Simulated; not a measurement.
# InSnSiNH4: results and run times by method

InSnSiNH4 has 8 atoms, and is taken here as neutral and with spin multiplicity 1. A run at the r²SCAN-D4/def2-SVP level (104 basis functions) finished in 2.4 s, on 2 threads of an Arm Neoverse V1.

Neighbour distances include: In–Sn 2.99 Å, Sn–N 2.03 Å, Si–N 1.61 Å, Sn–H 1.91 Å. Single points, computed with an electronic-structure code. Each run used 2 threads of an Arm Neoverse V1.
- r²SCAN-D4 (def2-SVP, 104 functions; no search from other starts; core potential): 2.4 s; energy −750.97462 hartree
- HF (STO-3G, 72 functions): 1.6 s; energy −11987.65347 hartree

No cost ratio is given, since the runs differ in settings.

The r²SCAN-D4/def2-SVP run was launched with `dft run input.yaml --threads 2 --pin off --max-ram 4350MiB --events-out events.jsonl --progress --plain --runs-dir runs`.

Each time is the wall time of a single run on a host shared with other jobs, which makes it rough. The program was a development build of December 2026, and later builds may differ in speed. Unless noted, its times include a search for a lower state from other starts. The results hold for the settings shown, and need not be converged.
